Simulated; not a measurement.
# C2H2K: results and run times by method

C2H2K (SMILES [CH][CH].[K]) has 5 atoms, and is taken here as neutral and with spin multiplicity 2. A run at the CCSD(T)/def2-TZVP level (107 basis functions) finished in 31 s, on 1 thread of an Arm Neoverse V1. Every run below took under a minute.

Neighbour distances: C–C 1.21 Å, C–H 1.07 Å. No bond of normal length joins C2H2 and K, which come within 3.57 Å. Single points, computed with an electronic-structure code. Settings: unrestricted. Hardware for each run: 1 thread of an Arm Neoverse V1.

| Method | Basis | Energy (hartree) | Correlation energy (hartree) | Dipole (D) | Wall time | Notes |
| --- | --- | --- | --- | --- | --- | --- |
| PBE0 | def2-TZVPD (128 functions) | −676.99580 | – | 2.54 | 8.7 s | also forces |
| CCSD(T) | def2-TZVP (107 functions) | −676.51068 | −0.50831 | – | 31 s | 7 frozen orbitals |

No cost ratio is given, since the runs differ in settings.

Another geometry was used too. Neighbour distances: C–C 1.21 Å, C–H 1.05 Å. No bond of normal length joins C2H2 and K, which come within 3.94 Å. Single point, run with an electronic-structure code. Settings: def2-SVP (62 functions); unrestricted; no search from other starts. r²SCAN-D4 took 3.6 s on 1 thread of an Arm Neoverse V1. Result: energy −677.00921 hartree.

The CCSD(T)/def2-TZVP run was launched with `dft run input.yaml --threads 1 --pin off --max-ram 2610MiB --events-out events.jsonl --progress --plain --runs-dir runs`.

Times are wall-clock times, each measured once on a shared host, where other jobs can slow it. The times of the program are those of a development build of December 2026. Unless noted, its times include a search for a lower state from other starts. The results hold for the settings shown, and need not be converged.
